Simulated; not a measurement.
# How long does CCSD(T) take for K3H3?

K3H3 has 6 atoms, and is taken here with a charge of −1 and with spin multiplicity 2. A run at the CCSD(T)/def2-TZVPD level (135 basis functions) finished in 69 s, on 4 threads of an Arm Neoverse V2, building on an earlier run. Every run below took under five minutes.

Neighbour distances: K–K 4.32 Å, K–H 2.46 Å. Single points, run with an electronic-structure code. Settings: def2-TZVPD (135 functions); unrestricted. Each run used 4 threads of an Arm Neoverse V2.

| Method | Energy (hartree) | Correlation energy (hartree) | Wall time | Notes |
| --- | --- | --- | --- | --- |
| PBE-D4 | −1800.87891 | – | 4.2 s | no search from other starts; started from an earlier run |
| r²SCAN-D4 | −1801.41776 | – | 8.5 s | no search from other starts; started from an earlier run |
| PBE0-D4 | −1801.02060 | – | 48 s |  |
| CCSD(T) | −1799.75825 | −0.61495 | 69 s | 15 frozen orbitals; no search from other starts; started from an earlier run |

No ratio to PBE-D4 is drawn for r²SCAN-D4, PBE0-D4 or CCSD(T), because of different settings or a start from an earlier run. The highest filled level lies above zero in at least one run, where the extra charge is then held only by the finite basis. The T1 diagnostic reaches 0.052, so coupled cluster is less dependable here than usual.

The CCSD(T) run was launched with `dft run in.yaml --threads 4 --pin off --events-out ev --progress --plain --max-ram 3916MiB`.

Times are wall-clock times, each measured once on a host shared with other jobs, which makes it rough. The times of the program are those of a development build of December 2026. Unless noted, its times include a search for a lower state from other starts. Results belong to these settings; their convergence is not shown here.
